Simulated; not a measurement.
# The cost of calculations on CAlO

CAlO has 3 atoms, and is taken here with a charge of +1 and with spin multiplicity 3, which need not be its ground state. A run at the CCSDT(Q)/cc-pVTZ level (94 basis functions) needed 24 s, on one NVIDIA H100 GPU and 2 threads of an AMD EPYC 7R13 (Zen 3).

Neighbour distances: Al–C 1.85 Å, C–O 1.16 Å. Single points, computed with an electronic-structure code. Settings: unrestricted.

| Method | Basis | Energy (hartree) | Correlation energy (hartree) | Wall time | Hardware | Notes |
| --- | --- | --- | --- | --- | --- | --- |
| PBE | cc-pVTZ (94 functions) | −355.16158 | – | 1.7 s | 1 × NVIDIA H100 + 2 threads, AMD EPYC 7R13 (Zen 3) |  |
| r²SCAN | cc-pVTZ (94 functions) | −355.33817 | – | 2.9 s | 1 × NVIDIA H100 + 2 threads, AMD EPYC 7R13 (Zen 3) | also forces |
| HF | cc-pVTZ (94 functions) | −354.35954 | – | 4.7 s | 1 thread, AMD EPYC 7R13 (Zen 3) |  |
| B3LYP | cc-pVTZ (94 functions) | −355.43434 | – | 5.5 s | 1 × NVIDIA H100 + 2 threads, AMD EPYC 7R13 (Zen 3) |  |
| BHLYP | cc-pVTZ (94 functions) | −355.35714 | – | 6.5 s | 1 × NVIDIA H100 + 2 threads, AMD EPYC 7R13 (Zen 3) |  |
| ωB97M-V | cc-pVTZ (94 functions) | −355.37053 | – | 12 s | 1 × NVIDIA H100 + 2 threads, AMD EPYC 7R13 (Zen 3) | also forces |
| B2PLYP | cc-pVTZ (94 functions) | −355.22741 | – | 8.5 s | 1 × NVIDIA H100 + 2 threads, AMD EPYC 7R13 (Zen 3) | 7 frozen orbitals |
| MP2 | cc-pVDZ (46 functions) | −354.63700 | −0.31917 | 0.99 s | 1 thread, Arm Neoverse V2 | 7 frozen orbitals; also forces |
| RPA@PBE | cc-pVTZ (94 functions) | −354.95635 | −0.62862 | 6.5 s | 1 × NVIDIA H100 + 2 threads, AMD EPYC 7R13 (Zen 3) | 7 frozen orbitals |
| CCSD(T) | cc-pVTZ (94 functions) | −354.77246 | −0.41291 | 8.0 s | 1 × NVIDIA H100 + 2 threads, AMD EPYC 7R13 (Zen 3) | 7 frozen orbitals; also forces |
| CCSD(T) | def2-QZVPP (184 functions) | −354.80967 | −0.43685 | 43 s | 4 threads, Arm Neoverse V1 | 7 frozen orbitals |
| CCSDT(Q) | cc-pVTZ (94 functions) | −354.77453 | −0.41499 | 24 s | 1 × NVIDIA H100 + 2 threads, AMD EPYC 7R13 (Zen 3) | 7 frozen orbitals |

No ratio to PBE/cc-pVTZ is drawn for the higher levels, because of different hardware or settings or searches for a lower state. CCSDT(Q)/cc-pVTZ lies 2.07 millihartree below CCSD(T)/cc-pVTZ.

The CCSDT(Q)/cc-pVTZ run was launched with `dft run in.yaml --threads 2 --pin off --events-out ev --progress --plain --max-ram 15360MiB --backend cuda --devices 0, --max-vram 18GiB`.

Times are wall-clock times, each measured once on a shared host, where other jobs can slow it. Other jobs may have used the GPU too. The program was a development build of December 2026, and later builds may differ in speed. Unless noted, its times include a search for a lower state from other starts. The results hold for the settings shown, and need not be converged.
